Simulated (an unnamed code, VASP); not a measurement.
# PbGeTe2 at 10 levels of theory: results, times and hardware

The system is a crystal of composition PbGeTe2. A run at the G₀W₀@PBE level (4 atoms, 4×4×2 k mesh) needed 3.0 min in the unnamed code, on 2 threads of an Arm Neoverse V2.

Cell: 4 atoms, space group P4/mmm, edges of 4.421, 4.421 and 6.260 Å, angles of 90°, 30.59 Å³ per atom. Single points, run with the unnamed code. Settings: no spin polarisation.

| Method | Basis | k mesh | Gap (eV) | Pressure (GPa) | Wall time | Hardware | Notes |
| --- | --- | --- | --- | --- | --- | --- | --- |
| PBE | PAW, 420 eV | 6×6×4 | 0.15 | 1.6 | 3.9 s | 2 threads, Arm Neoverse V2 | also forces, stress and bands on a path |
| r²SCAN | PAW, 500 eV | 6×6×4 | 0.16 | 0.9 | 9.9 s | 2 threads, Arm Neoverse V2 | also forces, stress and bands on a path |
| HSE06 | PAW, 420 eV | 4×4×2 | 0.40 | 1.1 | 57 s | 4 threads, Intel Xeon at 2.5 GHz (Skylake/Cascade Lake) | also forces, stress and fields on a grid |
| HSE06 | PAW, 420 eV | 4×4×4 | 0.40 | 0.4 | 2.0 min | 2 threads, Arm Neoverse V2 | also forces, stress and bands on a path |
| PBE0 | PAW, 420 eV | 4×4×4 | 0.93 | 0.5 | 2.0 min | 2 threads, Arm Neoverse V2 | also forces, stress and bands on a path |
| G₀W₀@HSE06 | PAW, 420 eV | 4×4×2 | 0.29 | – | 14 min | 2 threads, Arm Neoverse V2 | 460 empty bands; screening to 140 eV; contour deformation |
| G₀W₀@PBE | PAW, 420 eV | 4×4×2 | 0.25 | – | 3.0 min | 2 threads, Arm Neoverse V2 | 365 empty bands; screening to 120 eV; contour deformation |
| G₀W₀@r²SCAN | PAW, 500 eV | 4×4×2 | 0.30 | – | 6.1 min | 2 threads, Arm Neoverse V2 | 460 empty bands; screening to 140 eV; contour deformation |

No ratio to PBE is drawn for the higher levels, since the runs differ in hardware or settings. The 0.29 eV of G₀W₀@HSE06 is a quasiparticle gap; its starting point has 0.40 eV.

The cell is the same as above. Single points, run with VASP 6.6.1. Settings: a 4×4×2 k mesh; no spin polarisation. Hardware for each run: 1 MPI rank on an AMD EPYC (Zen 5).

| Method | Basis | Gap (eV) | Pressure (GPa) | Notes |
| --- | --- | --- | --- | --- |
| LDA | PAW (Ge_d, Pb_d, Te), 500 eV | 0.10 | −1.6 | also forces and stress |
| r²SCAN | PAW (Ge_d, Pb_d, Te), 550 eV | 0.14 | 1.6 | also forces and stress |
| HSE06 | PAW (Ge_d, Pb_d, Te), 410 eV | 0.41 | 0.9 | also forces, stress and fields on a grid |
| G₀W₀@r²SCAN | PAW (Ge_d_GW, Pb_d_GW, Te_GW), 500 eV | 0.59 | – | 219 bands; screening to 80 eV; PRECFOCK = Fast |

The 0.59 eV of G₀W₀@r²SCAN is a quasiparticle gap; its starting point has 0.14 eV. r²SCAN and HSE06 include a first step with PBE.

Starting cell: 4 atoms, space group P4/mmm, edges of 4.411, 4.411 and 6.247 Å, angles of 90°, 30.39 Å³ per atom. Relaxations of cell and atoms, computed with the unnamed code. Settings: a 6×6×4 k mesh; no spin polarisation. Each one ran with 2 threads of an Arm Neoverse V2.

| Method | Basis | Relaxed volume (Å³/atom) | Gap (eV) | Wall time |
| --- | --- | --- | --- | --- |
| PBE-D4 | PAW, 420 eV | 30.29 | 0.12 | 8.1 s |
| r²SCAN+rVV10 | PAW, 500 eV | 30.59 | 0.16 | 38 s |

No cost ratio is given, since the runs differ in settings.

The G₀W₀@PBE run was launched with `dft run input.yaml --threads 2 --pin off --max-ram 2211MiB --backend cpu --events-out ev --progress --plain --runs-dir out`.

Each time is the wall time of a single run on a host shared with other jobs, which makes it rough. The unnamed code was a development build of December 2026, and later builds may differ in speed. Gaps are read on the k mesh, which can miss the band edges. The results hold for the settings shown, and need not be converged.
